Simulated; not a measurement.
CCo: results and run times by method

CCo has 2 atoms, and is taken here as neutral and with spin multiplicity 2. A run at the RPA@PBE/def2-TZVPP level (95 basis functions) took 6.0 s, on one NVIDIA H100 GPU and 2 threads of an AMD EPYC 7R13 (Zen 3). Every run below took under a minute.

Neighbour distances: Co–C 1.61 Å. Single points, run with an electronic-structure code. Settings: def2-TZVPP (95 functions); unrestricted.

Method   Energy (hartree)  Correlation energy (hartree)  Wall time  Hardware                                            Notes
PBE      −1420.45996       –                             16 s       1 × NVIDIA H100 + 2 threads, AMD EPYC 7R13 (Zen 3)
r²SCAN   −1420.67584       –                             28 s       1 × NVIDIA H100 + 2 threads, AMD EPYC 7R13 (Zen 3)
HF       −1419.08863       –                             40 s       1 thread, AMD EPYC 7R13 (Zen 3)
B3LYP    −1420.74451       –                             8.0 s      1 × NVIDIA H100 + 2 threads, AMD EPYC 7R13 (Zen 3)
PBE0     −1420.41022       –                             9.0 s      1 × NVIDIA H100 + 2 threads, AMD EPYC 7R13 (Zen 3)
ωB97M-V  −1420.59683       –                             22 s       1 × NVIDIA H100 + 2 threads, AMD EPYC 7R13 (Zen 3)
B2PLYP   −1420.36513       –                             15 s       1 × NVIDIA H100 + 2 threads, AMD EPYC 7R13 (Zen 3)  10 frozen orbitals
RPA@PBE  −1419.74058       −0.96823                      6.0 s      1 × NVIDIA H100 + 2 threads, AMD EPYC 7R13 (Zen 3)  10 frozen orbitals

No ratio to PBE is drawn for the higher levels, because of searches for a lower state. ⟨S²⟩ of the unrestricted determinant reaches 3.32, against 0.75 for a pure spin state.

The RPA@PBE run was launched with:
    dft run in.yaml --threads 2 --pin off --events-out ev --progress --plain --max-ram 15360MiB --backend cuda --devices 0, --max-vram 18GiB

Times are wall-clock times, each measured once on a shared host, where other jobs can slow it. Other jobs may have used the GPU too. The times of the program are those of a development build of December 2026. Unless noted, its times include a search for a lower state from other starts. Results belong to these settings; their convergence is not shown here.
